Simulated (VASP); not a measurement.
# Timings for W8C9: PBEsol and r²SCAN

The system is a slab of composition W8C9. A run at the r²SCAN level (17 atoms, 3×3×1 k mesh) finished in 23 min in VASP, with 1 MPI rank on an Intel Xeon (Emerald Rapids).

Cell: 17 atoms, edges of 5.681, 5.681 and 16.184 Å, angles of 90°, 90° and 120°. Single point with forces and stress, run with VASP 6.6.1. Settings: plane waves to 520 eV with PAW (C, W_sv); a 4×4×1 k mesh; no spin polarisation. PBEsol took 13 min with 1 MPI rank on an AMD EPYC (Zen 5). Result: no gap, largest force 1.981 eV/Å.

The forces show that the atoms are well away from equilibrium.

Another structure of this composition: 17 atoms, edges of 5.705, 5.705 and 15.200 Å, angles of 90°, 90° and 120°. Single point with forces and stress, computed with VASP 6.6.1. Settings: plane waves to 580 eV with PAW (C, W_sv); a 3×3×1 k mesh; no spin polarisation. r²SCAN took 23 min with 1 MPI rank on an Intel Xeon (Emerald Rapids). Result: no gap, largest force 1.952 eV/Å.

The forces show that the atoms are well away from equilibrium. The time of r²SCAN includes a first step with PBE, which took 8.1 min.

Each step of the r²SCAN run was launched with `mpirun -np 1 vasp_std > vasp.out`.

Times are wall-clock times, each measured once on a shared host, where other jobs can slow it. The results hold for the settings shown, and need not be converged.
